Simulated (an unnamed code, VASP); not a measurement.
# Timings for BAs: PBE, B3LYP and more

The system is a crystal of composition BAs. A relaxation of cell and atoms at the B3LYP level (2 atoms, 5×5×5 k mesh) needed 49 s in the unnamed code, on one NVIDIA H100 GPU and 2 threads of an AMD EPYC 7R13 (Zen 3).

Starting cell: 2 atoms, space group Pm-3m, edges of 2.934 Å, angles of 90°, 12.63 Å³ per atom. Relaxations of cell and atoms, run with the unnamed code. Settings: no spin polarisation.

| Method | Basis | k mesh | Relaxed volume (Å³/atom) | Gap (eV) | Wall time | Hardware | Notes |
| --- | --- | --- | --- | --- | --- | --- | --- |
| PBE | PAW, 420 eV | 9×9×9 | 12.68 | none | 1.7 s | 2 threads, Arm Neoverse V2 |  |
| r²SCAN | PAW, 500 eV | 9×9×9 | 12.62 | none | 3.2 s | 2 threads, Arm Neoverse V2 |  |
| HF | PAW, 420 eV | 5×5×5 | 12.78 | – | 28 s | 1 × NVIDIA H100 + 2 threads, AMD EPYC 7R13 (Zen 3) | also fields on a grid |
| B3LYP | PAW, 420 eV | 5×5×5 | 12.89 | none | 49 s | 1 × NVIDIA H100 + 2 threads, AMD EPYC 7R13 (Zen 3) |  |
| HSE06 | PAW, 420 eV | 5×5×5 | 11.93 | none | 54 s | 1 × NVIDIA H100 + 2 threads, AMD EPYC 7R13 (Zen 3) |  |
| PBE0 | PAW, 420 eV | 5×5×5 | 11.89 | none | 60 s | 1 × NVIDIA H100 + 2 threads, AMD EPYC 7R13 (Zen 3) |  |

No ratio to PBE is drawn for the higher levels, since the runs differ in hardware or settings.

The cell is the same as at the start above. Single points, computed with VASP 6.6.1. Settings: a 5×5×5 k mesh; no spin polarisation.

| Method | Basis | Gap (eV) | Pressure (GPa) | Hardware | Notes |
| --- | --- | --- | --- | --- | --- |
| PBE | PAW (As, B), 500 eV | none | −2.9 | 1 MPI rank, Intel Xeon Platinum 8259CL (Cascade Lake) | also fields on a grid |
| HF | PAW (As, B), 520 eV | none | −0.8 | 1 MPI rank, Intel Xeon 6975P-C (Granite Rapids) | also fields on a grid |
| PBE0 | PAW (As, B), 520 eV | none | −7.1 | 1 MPI rank, Intel Xeon 6975P-C (Granite Rapids) |  |

Each step of the PBE0 (VASP) run was launched with `mpirun -np 1 vasp_std > vasp.out`.

Each time is the wall time of a single run on a host shared with other jobs, which makes it rough. Other jobs may have used the GPU too. The times of the unnamed code are those of a development build of December 2026. The results hold for the settings shown, and need not be converged.
